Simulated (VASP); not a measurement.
# LaH3O3: results and run times by method

The system is a crystal of composition LaH3O3. A run at the r²SCAN level (14 atoms, 4×4×6 k mesh) needed 7.3 min in VASP, with 1 MPI rank on an Intel Xeon Platinum 8559C (Emerald Rapids). Every run below took under ten minutes.

Cell: 14 atoms, space group P6_3, edges of 6.514, 6.514 and 3.835 Å, angles of 90°, 90° and 120°, 10.07 Å³ per atom. Single points with forces, stress and field gradients, computed with VASP 6.6.1. Settings: plane waves to 520 eV with PAW (H, La, O); a 4×4×6 k mesh; no spin polarisation. Each one ran with 1 MPI rank on an Intel Xeon Platinum 8559C (Emerald Rapids).

| Method | Gap (eV) | Pressure (GPa) | Largest force (eV/Å) | Wall time |
| --- | --- | --- | --- | --- |
| PBE | 3.84 | 2.6 | 0.368 | 82 s |
| r²SCAN | 4.37 | 0.1 | 0.024 | 7.3 min |

On like hardware and at like settings, r²SCAN took about 5.4 times as long as PBE. The gap is 0.53 eV wider with r²SCAN than with PBE. The time of r²SCAN includes a first step with PBE, which took 62 s.

Each step of the r²SCAN run was launched with `mpirun -np 1 vasp_std > vasp.out`.

Each time is the wall time of a single run on a host shared with other jobs, which makes it rough. Gaps are read on the k mesh, which can miss the band edges. Results belong to these settings; their convergence is not shown here.
